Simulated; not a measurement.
C4H4ClF3O: results and run times by method

C4H4ClF3O (SMILES FC(F)(F)C1(Cl)COC1) has 13 atoms, and is taken here as neutral and with spin multiplicity 1. A run at the CCSD(T)/def2-SVP level (150 basis functions) needed 2.6 min, on 2 threads of an Intel Xeon at 2.5 GHz (Skylake/Cascade Lake).

Neighbour distances include: C–Cl 1.77 Å, C–F 1.33 to 1.34 Å, C–O 1.42 Å, C–C 1.52 to 1.54 Å. Single points, run with an electronic-structure code. Each one ran with 2 threads of an Intel Xeon at 2.5 GHz (Skylake/Cascade Lake).

Method   Basis                       Energy (hartree)  Correlation energy (hartree)  Wall time  Notes
MP2      def2-TZVPP (346 functions)  −988.49094        −1.81104                      44 s       13 frozen orbitals
CCSD(T)  def2-SVP (150 functions)    −987.36767        −1.48472                      2.6 min    13 frozen orbitals

No cost ratio is given, since the runs differ in settings.

Another geometry was used too. Neighbour distances include: C–Cl 1.77 Å, C–F 1.34 Å, C–O 1.42 Å, C–C 1.52 to 1.53 Å. Single point, run with an electronic-structure code. Settings: def2-SVP (150 functions); no search from other starts. r²SCAN-D4 took 2.2 s on 4 threads of an Arm Neoverse V1. Result: energy −988.92958 hartree.

The CCSD(T)/def2-SVP run was launched with:
    dft run input.yaml --threads 2 --pin off --max-ram 5220MiB --events-out events.jsonl --progress --plain --runs-dir runs

Each time is the wall time of a single run on a host shared with other jobs, which makes it rough. The times of the program are those of a development build of December 2026. Unless noted, its times include a search for a lower state from other starts. The results hold for the settings shown, and need not be converged.
